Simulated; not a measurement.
# SiNHOBrF: results and run times by method

SiNHOBrF (SMILES F[Si]1(Br)NO1) has 6 atoms, and is taken here as neutral and with spin multiplicity 3, which need not be its ground state. A run at the PBE0/def2-TZVPD level (226 basis functions) needed 14 s, on 1 thread of an AMD EPYC 9R45 (Zen 5). Every run below took under a minute.

Neighbour distances include: Si–Br 2.17 Å, Si–F 1.60 Å, Si–O 1.64 Å, Si–N 1.71 Å. Single point, computed with an electronic-structure code. Settings: def2-TZVPD (226 functions); unrestricted. PBE0 took 14 s on 1 thread of an AMD EPYC 9R45 (Zen 5). Result: energy −3093.44983 hartree.

Another geometry was used too. Neighbour distances include: Si–Br 2.16 Å, Si–F 1.58 Å, Si–O 1.62 Å, Si–N 1.70 Å. Single point, run with an electronic-structure code. Settings: def2-SVP (97 functions); unrestricted; no search from other starts. r²SCAN-D4 took 2.5 s on 1 thread of an AMD EPYC 9R45 (Zen 5). Result: energy −3093.23221 hartree.

The PBE0/def2-TZVPD run was launched with `dft run input.yaml --threads 1 --pin off --max-ram 2610MiB --events-out events.jsonl --progress --plain --runs-dir runs`.

Times are wall-clock times, each measured once on a shared host, where other jobs can slow it. The times of the program are those of a development build of December 2026. Unless noted, its times include a search for a lower state from other starts. The results hold for the settings shown, and need not be converged.
